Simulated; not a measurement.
# Timings for TiTaMn2: PBE and r²SCAN

The system is a crystal of composition TiTaMn2. A relaxation of cell and atoms at the r²SCAN level (4 atoms, 14×14×14 k mesh) needed 3.1 min, on 1 thread of an Intel Xeon 6975P-C (Granite Rapids). Every run below took under five minutes.

Starting cell: 4 atoms, space group Fm-3m, edges of 4.259 Å, angles of 60°, 13.65 Å³ per atom. Relaxations of cell and atoms, computed with an electronic-structure code. Settings: a 14×14×14 k mesh.

| Method | Basis | Relaxed volume (Å³/atom) | Gap (eV) | Net moment (μB) | Wall time | Hardware | Notes |
| --- | --- | --- | --- | --- | --- | --- | --- |
| PBE | PAW, 420 eV | 13.77 | none | – | 36 s | 1 thread, Arm Neoverse V2 | no spin polarisation |
| r²SCAN | PAW, 500 eV | 13.63 | none | 0.62 | 3.1 min | 1 thread, Intel Xeon 6975P-C (Granite Rapids) | spin-polarised; also populations |

No ratio is drawn from the two times, since the runs differ in hardware and settings.

The r²SCAN run was launched with `dft run input.yaml --threads 1 --pin off --max-ram 2560MiB --backend cpu --events-out ev --progress --plain --runs-dir out`.

Each time is the wall time of a single run on a host shared with other jobs, which makes it rough. The times of the program are those of a development build of December 2026. With spin, its times can include a search for a lower state. Some runs may not have reached the lowest state. Results belong to these settings; their convergence is not shown here.
